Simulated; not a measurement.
CH13FSi4 at 12 levels of theory: results, times and hardware

CH13FSi4 has 19 atoms, and is taken here as neutral and with spin multiplicity 1. A run at the CCSD(T)/def2-TZVPP level (412 basis functions) needed 21 s, on one NVIDIA H100 GPU and 4 threads of an AMD EPYC 7R13 (Zen 3). Every run below took under a minute.

Neighbour distances include: Si–Si 2.35 Å, Si–F 1.62 Å, Si–C 1.87 Å, Si–H 1.48 to 1.49 Å. No bond of normal length joins CH9FSi3 and SiH4, which come within 2.82 Å. The geometry need not be a minimum. Single points, run with an electronic-structure code.

Method     Basis                       Energy (hartree)  Correlation energy (hartree)  HOMO–LUMO gap (eV)  Wall time  Hardware                                            Notes
LDA        def2-TZVPP (412 functions)  −1298.11347       –                             –                   4.4 s      1 × NVIDIA H100 + 4 threads, AMD EPYC 7R13 (Zen 3)
PBE-D4     def2-TZVPP (412 functions)  −1303.11622       –                             –                   4.6 s      1 × NVIDIA H100 + 4 threads, AMD EPYC 7R13 (Zen 3)
B97M-V     def2-TZVPP (412 functions)  −1303.55529       –                             –                   5.5 s      1 × NVIDIA H100 + 4 threads, AMD EPYC 7R13 (Zen 3)
r²SCAN-D4  def2-TZVPP (412 functions)  −1303.70699       –                             –                   4.7 s      1 × NVIDIA H100 + 4 threads, AMD EPYC 7R13 (Zen 3)
HF         STO-3G (59 functions)       −1285.45611       –                             –                   0.30 s     4 threads, AMD EPYC 7R13 (Zen 3)
B3LYP-D4   def2-TZVPP (412 functions)  −1304.01082       –                             –                   4.2 s      1 × NVIDIA H100 + 4 threads, AMD EPYC 7R13 (Zen 3)
PBE0-D4    def2-TZVPP (412 functions)  −1303.24985       –                             6.96                6.0 s      1 × NVIDIA H100 + 4 threads, AMD EPYC 7R13 (Zen 3)
ωB97M-V    def2-TZVPP (412 functions)  −1303.70969       –                             –                   4.5 s      1 × NVIDIA H100 + 4 threads, AMD EPYC 7R13 (Zen 3)
PBE-QIDH   def2-TZVPP (412 functions)  −1302.88031       –                             –                   3.8 s      1 × NVIDIA H100 + 4 threads, AMD EPYC 7R13 (Zen 3)  22 frozen orbitals
MP2        def2-QZVPP (784 functions)  −1301.83031       −1.02598                      –                   6.5 s      1 × NVIDIA H100 + 4 threads, AMD EPYC 7R13 (Zen 3)  22 frozen orbitals
RPA@PBE    def2-TZVPP (412 functions)  −1302.41478       −1.74741                      –                   5.0 s      1 × NVIDIA H100 + 4 threads, AMD EPYC 7R13 (Zen 3)  22 frozen orbitals
CCSD(T)    def2-TZVPP (412 functions)  −1301.84888       −1.08745                      –                   21 s       1 × NVIDIA H100 + 4 threads, AMD EPYC 7R13 (Zen 3)  22 frozen orbitals

No ratio to PBE-D4/def2-TZVPP is drawn for the higher levels, because of different settings or a GPU on a shared host.

The CCSD(T)/def2-TZVPP run was launched with:
    dft run in.yaml --threads 4 --pin off --events-out ev --progress --plain --max-ram 66560MiB --backend cuda --devices 0, --max-vram 37GiB

Each time is the wall time of a single run on a host shared with other jobs, which makes it rough. Other jobs may have used the GPU too. The times of the program are those of a development build of December 2026. Unless noted, its times include a search for a lower state from other starts. The results hold for the settings shown, and need not be converged.
